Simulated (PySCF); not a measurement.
Timings for C4H13BS: LDA, PBE0 and more

C4H13BS (SMILES C[BH2-][S+](C)CC) has 19 atoms, and is taken here as neutral and with spin multiplicity 1. An NMR calculation at the PBE0/pcSseg-1 level (174 basis functions) took 30 s in PySCF, on 1 thread of an AMD EPYC 7R43 (Zen 3). Every run below took under a minute.

Neighbour distances include: C–S 1.82 to 1.83 Å, B–S 2.02 Å, C–C 1.52 Å, B–C 1.61 Å. NMR calculations, computed with PySCF 2.14.0 (with in-house routines). Settings: pcSseg-1 (174 functions); density fitting. Each one ran with 1 thread of an AMD EPYC 7R43 (Zen 3).

Method    Mean C shielding (ppm)  Mean H shielding (ppm)  HOMO–LUMO gap (eV)  Wall time  Notes
LDA       161.4                   29.68                   5.59                26 s       also field gradients
PBE0      165.9                   30.19                   8.07                30 s       also field gradients and fields on a grid
mPW1PW91  165.1                   30.22                   8.35                21 s       continuum solvent, benzene

No ratio to LDA is drawn for PBE0 or mPW1PW91, since the runs differ in settings.

Times are wall-clock times, each measured once on a shared host, where other jobs can slow it. Results belong to these settings; their convergence is not shown here.
